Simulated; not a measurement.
# CH6BNOSi: results and run times by method

CH6BNOSi has 11 atoms, and is taken here as neutral and with spin multiplicity 1. A run at the CCSD(T)/def2-TZVPP level (250 basis functions) finished in 75 s, on 4 threads of an Intel Xeon Platinum 8488C (Sapphire Rapids).

Neighbour distances include: Si–C 1.86 Å, B–Si 1.95 Å, C–N 1.49 Å, B–O 1.39 Å. Single points, computed with an electronic-structure code. Each one ran with 4 threads of an Intel Xeon Platinum 8488C (Sapphire Rapids).

| Method | Basis | Energy (hartree) | Correlation energy (hartree) | HOMO–LUMO gap (eV) | Dipole (D) | Wall time | Notes |
| --- | --- | --- | --- | --- | --- | --- | --- |
| PBE-D4 | def2-TZVPP (250 functions) | −485.72768 | – | 4.53 | 2.76 | 2.3 s | also forces |
| r²SCAN-D4 | def2-TZVPP (250 functions) | −485.97480 | – | 5.18 | 2.77 | 3.3 s | also forces |
| PBE0-D4 | def2-TZVPP (250 functions) | −485.76819 | – | 6.45 | – | 2.7 s |  |
| ωB97M-V | def2-TZVPP (250 functions) | −486.00985 | – | 10.07 | 2.72 | 8.0 s | also forces |
| ωB97X-V | def2-TZVPP (250 functions) | −486.00125 | – | 10.62 | – | 6.0 s |  |
| B2PLYP | def2-TZVPP (250 functions) | −485.82765 | – | – | – | 5.5 s | 9 frozen orbitals |
| MP2 | def2-QZVPP (478 functions) | −485.27403 | −0.90871 | – | – | 19 s | 9 frozen orbitals |
| CCSD(T) | def2-TZVPP (250 functions) | −485.26740 | −0.91980 | – | – | 75 s | 9 frozen orbitals |

On like hardware and at like settings, r²SCAN-D4/def2-TZVPP took about 1.5 times as long as PBE-D4/def2-TZVPP, and ωB97M-V/def2-TZVPP about 3.5 times. No ratio to PBE-D4/def2-TZVPP is drawn for the other higher levels, since the runs differ in settings.

The CCSD(T)/def2-TZVPP run was launched with `dft run in.yaml --threads 4 --pin off --events-out ev --progress --plain --max-ram 10444MiB`.

Each time is the wall time of a single run on a host shared with other jobs, which makes it rough. The program was a development build of December 2026, and later builds may differ in speed. Unless noted, its times include a search for a lower state from other starts. The results hold for the settings shown, and need not be converged.
